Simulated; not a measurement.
# What LDA and CCSD(T) cost for CH7N2OY

CH7N2OY (SMILES C[O][Y]([NH2])[NH2]) has 12 atoms, and is taken here as neutral and with spin multiplicity 1. A run at the CCSD(T)/def2-TZVPP level (278 basis functions) finished in 13 min, on 4 threads of an AMD EPYC.

Neighbour distances include: Y–O 2.03 Å, Y–N 2.16 Å, C–O 1.38 Å, N–H 1.01 Å. Single points, run with an electronic-structure code. Settings: core potential. Each one ran with 4 threads of an AMD EPYC.

| Method | Basis | Energy (hartree) | Correlation energy (hartree) | HOMO–LUMO gap (eV) | Dipole (D) | Wall time | Notes |
| --- | --- | --- | --- | --- | --- | --- | --- |
| LDA | def2-TZVPP (278 functions) | −263.64792 | – | 3.12 | – | 5.5 s |  |
| revPBE-D4 | def2-TZVPP (278 functions) | −265.57431 | – | 3.19 | – | 7.0 s |  |
| B97M-V | def2-TZVPP (278 functions) | −265.56353 | – | 3.51 | – | 22 s |  |
| r²SCAN-D4 | def2-TZVPP (278 functions) | −265.48838 | – | 3.82 | 0.18 | 13 s | also forces |
| HSE06-D4 | def2-TZVPP (278 functions) | −265.31515 | – | 4.41 | – | 10 s |  |
| LC-ωPBE | def2-TZVPP (278 functions) | −265.48083 | – | 9.84 | – | 14 s |  |
| PBE0-D4 | def2-TZVPP (278 functions) | −265.32865 | – | 5.17 | – | 8.5 s |  |
| PBE-QIDH | def2-TZVPP (278 functions) | −265.24103 | – | – | – | 21 s | 4 frozen orbitals |
| MP2 | def2-QZVPP (519 functions) | −265.06260 | −1.22836 | – | – | 82 s | 4 frozen orbitals |
| RPA@PBE | def2-TZVPP (278 functions) | −265.50855 | −1.75289 | – | – | 23 s | 4 frozen orbitals |
| CCSD(T) | def2-TZVPP (278 functions) | −265.00785 | −1.18869 | – | – | 13 min | 4 frozen orbitals |

With matching settings and hardware, PBE-QIDH/def2-TZVPP took about 3.7 times as long as LDA/def2-TZVPP, RPA@PBE/def2-TZVPP about 4.1 times and CCSD(T)/def2-TZVPP about 140 times. No ratio to LDA/def2-TZVPP is drawn for r²SCAN-D4/def2-TZVPP, LC-ωPBE/def2-TZVPP or MP2/def2-QZVPP, because of different settings or possibly different loads on the hosts.

The CCSD(T)/def2-TZVPP run was launched with `dft run in.yaml --threads 4 --pin off --events-out ev --progress --plain --max-ram 10444MiB`.

Each time is the wall time of a single run on a host shared with other jobs, which makes it rough. The times of the program are those of a development build of December 2026. Unless noted, its times include a search for a lower state from other starts. Results belong to these settings; their convergence is not shown here.
